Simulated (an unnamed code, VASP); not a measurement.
The cost of calculations on Si24O49

The system is a supercell of composition Si24O49 with a charge of −2 per cell. A run at the HSE06 level (73 atoms, 1×1×1 shifted k mesh) finished in 4.3 min in the unnamed code, on 7 threads of an Arm Neoverse V2.

Cell: 73 atoms, edges of 9.902, 9.902 and 10.886 Å, angles of 90°, 90° and 120°, 12.66 Å³ per atom. Single points with forces, populations and analysis of states, run with the unnamed code. Settings: a 1×1×1 shifted k mesh; no spin polarisation; symmetry off. Each run used 7 threads of an Arm Neoverse V2.

Method  Basis        Gap (eV)  Largest force (eV/Å)  Wall time
r²SCAN  PAW, 500 eV  5.28      0.333                 44 s
HSE06   PAW, 420 eV  6.48      0.393                 4.3 min

No ratio is drawn from the two times, since the runs differ in settings.

Another structure of this composition: 73 atoms, edges of 10.042, 10.042 and 11.019 Å, angles of 90°, 90° and 120°, 13.18 Å³ per atom. Single point with forces and stress, run with VASP 6.6.1. Settings: plane waves to 520 eV with PAW (O, Si); a 1×1×1 k mesh; no spin polarisation; PBE. Result: largest force 0.089 eV/Å.

The HSE06 run was launched with:
    dft run in.yaml --threads 7 --pin off --max-ram 13300MiB --runs-dir r --events-out ev --progress --plain

Each time is the wall time of a single run on a host shared with other jobs, which makes it rough. The times of the unnamed code are those of a development build of December 2026. Gaps lie between the cell's highest filled and lowest empty level on the k mesh. The 1×1×1 mesh is coarse, and a denser one would cost more. The results hold for the settings shown, and need not be converged.
